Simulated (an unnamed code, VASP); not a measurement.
# How long does r²SCAN take for K2ZnI4?

The system is a crystal of composition K2ZnI4. A relaxation of cell and atoms at the r²SCAN+rVV10 level (7 atoms, 4×4×6 k mesh) took 97 s in the unnamed code, on 4 threads of an Arm Neoverse V1.

Starting cell: 7 atoms, space group P4/mmm, edges of 8.112, 8.112 and 4.513 Å, angles of 90°, 42.42 Å³ per atom. Relaxation of cell and atoms, computed with the unnamed code. Further output: fields on a grid. Settings: plane waves to 500 eV with PAW; a 4×4×6 k mesh; no spin polarisation. r²SCAN+rVV10 took 97 s on 4 threads of an Arm Neoverse V1. Result: relaxed volume 42.08 Å³/atom, gap 2.00 eV.

Starting cell: 7 atoms, space group P4/mmm, edges of 7.966, 7.966 and 4.623 Å, angles of 90°, 41.91 Å³ per atom. Relaxation of cell and atoms, computed with VASP 6.6.1. Settings: plane waves to 500 eV with PAW (I, K_sv, Zn); a 4×4×4 k mesh; no spin polarisation; PBEsol. Result: relaxed volume 42.45 Å³/atom, gap 1.71 eV.

The r²SCAN+rVV10 run was launched with `dft run input.yaml --threads 4 --pin off --max-ram 4608MiB --backend cpu --events-out ev --progress --plain --runs-dir out`.

Times are wall-clock times, each measured once on a host shared with other jobs, which makes it rough. The times of the unnamed code are those of a development build of December 2026. Gaps are read on the k mesh, which can miss the band edges. Results belong to these settings; their convergence is not shown here.
